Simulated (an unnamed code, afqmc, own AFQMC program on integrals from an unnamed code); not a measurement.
# The cost of calculations on CH

CH has 2 atoms, and is taken here with a charge of +1 and with spin multiplicity 3, which need not be its ground state. A run at the full CI/cc-pVTZ level (44 basis functions) needed 1.8 s in the unnamed code, on 1 thread of an Arm Neoverse V1.

Neighbour distances: C–H 1.12 Å. Single points, run with the unnamed code.

| Method | Basis | Energy (hartree) | Correlation energy (hartree) | Wall time | Hardware | Notes |
| --- | --- | --- | --- | --- | --- | --- |
| PBE | cc-pVTZ (44 functions) | −37.99665 | – | 0.39 s | 1 thread, Arm Neoverse V1 | unrestricted |
| r²SCAN | cc-pVTZ (44 functions) | −38.03887 | – | 0.93 s | 1 thread, Arm Neoverse V1 | unrestricted |
| HF | cc-pVTZ (44 functions) | −37.90318 | – | 0.09 s | 1 thread, Arm Neoverse V1 | unrestricted |
| HSE06 | cc-pVTZ (44 functions) | −38.00569 | – | 0.39 s | 1 thread, Arm Neoverse V1 | unrestricted |
| PBE0 | cc-pVTZ (44 functions) | −38.00806 | – | 0.30 s | 1 thread, Arm Neoverse V1 | unrestricted |
| ωB97M-V | cc-pVTZ (44 functions) | −38.03963 | – | 0.97 s | 1 thread, Arm Neoverse V1 | unrestricted |
| B2PLYP | cc-pVTZ (44 functions) | −38.02698 | – | 0.39 s | 1 thread, Arm Neoverse V1 | 1 frozen orbital; unrestricted |
| MP2 | cc-pVTZ (44 functions) | −37.96211 | −0.06117 | 0.12 s | 1 thread, Arm Neoverse V1 | 1 frozen orbital; restricted open-shell; density fitting |
| RPA@PBE | cc-pVTZ (44 functions) | −38.05425 | −0.15689 | 0.51 s | 1 thread, Arm Neoverse V1 | 1 frozen orbital; unrestricted |
| SC-NEVPT2(4,3) | cc-pVDZ (19 functions) | −37.93594 | – | 0.12 s | 1 thread, Arm Neoverse V1 | frozen core; restricted open-shell |
| CCSD(T) | cc-pVTZ (44 functions) | −37.98018 | −0.07700 | 0.54 s | 1 thread, Arm Neoverse V1 | 1 frozen orbital; unrestricted |
| CCSD(T) | def2-TZVPP (45 functions) | −37.98051 | −0.07637 | 3.1 s | 1 × NVIDIA H100 + 1 thread, AMD EPYC 7R13 (Zen 3) | 1 frozen orbital; unrestricted |
| CCSD(T) | def2-QZVPP (87 functions) | −37.98611 | −0.08045 | 4.0 s | 1 thread, Arm Neoverse N1 | 1 frozen orbital; unrestricted |
| CCSDT | cc-pVTZ (44 functions) | −37.98059 | −0.07740 | 30 s | 1 thread, Arm Neoverse V1 | 1 frozen orbital; unrestricted; also forces |
| CCSDT(Q) | cc-pVTZ (44 functions) | −37.98060 | −0.07742 | 6.0 s | 1 thread, Arm Neoverse V1 | 1 frozen orbital; unrestricted |
| full CI | cc-pVTZ (44 functions) | −37.98055 | – | 1.8 s | 1 thread, Arm Neoverse V1 | 1 frozen orbital; restricted open-shell |

No ratio to PBE/cc-pVTZ is drawn for the higher levels, because of different hardware or settings or searches for a lower state. CCSDT(Q)/cc-pVTZ lies 0.42 millihartree below CCSD(T)/cc-pVTZ.

The geometry is the same as above. Single point, run with afqmc (an in-house AFQMC program). Settings: cc-pVQZ (85 functions); unrestricted; 4 correlated electrons; integrals made beforehand. AFQMC/CISD (phaseless, with the CISD trial state; statistical error 0.07 millihartree) result: energy −37.98638 hartree.

The full CI/cc-pVTZ run was launched with `dft run in.yaml --threads 1 --pin off --events-out ev --progress --plain --max-ram 2393MiB`.

Times are wall-clock times, each measured once on a shared host, where other jobs can slow it. Other jobs may have used the GPU too. The times of the unnamed code are those of a development build of December 2026. Unless noted, its times include a search for a lower state from other starts. The results hold for the settings shown, and need not be converged.
